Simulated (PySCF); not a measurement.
# The cost of calculations on C7H8FN

C7H8FN (SMILES N#CC=C1CCC(F)C1) has 17 atoms, and is taken here as neutral and with spin multiplicity 1. An NMR calculation at the PBE0/ANO-RCC-VDZP level (166 basis functions) finished in 36 s in PySCF, on 1 thread of an Arm Neoverse V2.

Neighbour distances: C–F 1.38 Å, C–N 1.15 Å, C–C 1.34 to 1.53 Å, C–H 1.08 to 1.09 Å. NMR calculations, computed with PySCF 2.14.0 (with in-house routines). Settings: density fitting.

| Method | Basis | Mean C shielding (ppm) | Mean H shielding (ppm) | HOMO–LUMO gap (eV) | Wall time | Hardware |
| --- | --- | --- | --- | --- | --- | --- |
| PBE0 | ANO-RCC-VDZP (166 functions) | 105.2 | 28.43 | 6.29 | 36 s | 1 thread, Arm Neoverse V2 |
| WP04 | STO-3G (53 functions) | 160.0 | 30.09 | 5.75 | 5.8 s | 1 thread, Arm Neoverse V1 |

No ratio is drawn from the two times, since the runs differ in hardware and settings.

Each time is the wall time of a single run on a shared host, where other jobs can slow it. Results belong to these settings; their convergence is not shown here.
